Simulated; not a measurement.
# Timings for NaGa: PBE, full CI and more

NaGa has 2 atoms, and is taken here with a charge of −1 and with spin multiplicity 2. A run at the full CI/aug-cc-pVDZ level (63 basis functions) finished in 2.9 min, on 1 thread of an Arm Neoverse V1.

Neighbour distances: Na–Ga 2.84 Å. Single points, run with an electronic-structure code. Settings: aug-cc-pVDZ (63 functions). Each run used 1 thread of an Arm Neoverse V1.

| Method | Energy (hartree) | Correlation energy (hartree) | Wall time | Notes |
| --- | --- | --- | --- | --- |
| PBE | −2086.69969 | – | 34 s | unrestricted |
| r²SCAN | −2087.05553 | – | 1.8 min | unrestricted |
| HF | −2085.06607 | – | 12 s | unrestricted |
| B3LYP | −2087.17206 | – | 42 s | unrestricted |
| PBE0 | −2086.74874 | – | 38 s | unrestricted |
| ωB97X-V | −2086.87006 | – | 1.7 min | unrestricted |
| PBE-QIDH | −2086.24615 | – | 48 s | 19 frozen orbitals; unrestricted |
| RPA@PBE | −2085.17225 | −0.14230 | 39 s | 19 frozen orbitals; unrestricted |
| CCSD(T) | −2085.13278 | −0.06671 | 68 s | 19 frozen orbitals; unrestricted |
| CCSDT(Q) | −2085.13574 | −0.09490 | 92 s | 19 frozen orbitals; restricted open-shell |
| full CI | −2085.13582 | – | 2.9 min | 19 frozen orbitals; restricted open-shell |

No ratio to PBE is drawn for the higher levels, because of different settings or searches for a lower state. The highest filled level lies above zero in at least one run, where the extra charge is then held only by the finite basis. ⟨S²⟩ of the unrestricted determinant reaches 1.64, against 0.75 for a pure spin state. The T1 diagnostic reaches 0.085, so coupled cluster is less dependable here than usual.

The full CI run was launched with `dft run in.yaml --threads 1 --pin off --events-out ev --progress --plain --max-ram 2393MiB`.

Times are wall-clock times, each measured once on a shared host, where other jobs can slow it. The program was a development build of December 2026, and later builds may differ in speed. Unless noted, its times include a search for a lower state from other starts. The results hold for the settings shown, and need not be converged.
